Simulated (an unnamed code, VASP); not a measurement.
# CeRh3B2 at 3 levels of theory: results, times and hardware

The system is a crystal of composition CeRh3B2.

Starting cell: 6 atoms, space group P6/mmm, edges of 5.499, 5.499 and 3.085 Å, angles of 90°, 90° and 120°, 13.46 Å³ per atom. Relaxations of cell and atoms, run with VASP 6.6.1.

| Method | Basis | k mesh | Relaxed volume (Å³/atom) | Gap (eV) | Net moment (μB) | Wall time | Hardware | Notes |
| --- | --- | --- | --- | --- | --- | --- | --- | --- |
| PBE | PAW (B, Ce, Rh_pv), 600 eV | 6×6×9 | 13.46 | none | 0.70 | 35 min | 1 MPI rank, Intel Xeon Platinum 8488C (Sapphire Rapids) | spin-polarised; also populations |
| PBEsol | PAW (B, Ce, Rh_pv), 500 eV | 9×9×12 | 13.00 | none | – | 25 min | 1 MPI rank, Intel Xeon | no spin polarisation |

No cost ratio is given, since the runs differ in hardware and settings.

Another cell: 6 atoms, space group P6/mmm, edges of 5.493, 5.493 and 3.057 Å, angles of 90°, 90° and 120°, 13.31 Å³ per atom. Single point with forces and stress, run with the unnamed code. Settings: plane waves to 500 eV with PAW; a 6×6×10 k mesh; no spin polarisation; r²SCAN. Result: no gap, pressure −1.2 GPa.

The r²SCAN run was launched with `dft run input.yaml --threads 4 --pin off --max-ram 7168MiB --backend cpu --events-out ev --progress --plain --runs-dir out`.

Each time is the wall time of a single run on a host shared with other jobs, which makes it rough. Some runs may not have reached the lowest state. Results belong to these settings; their convergence is not shown here.
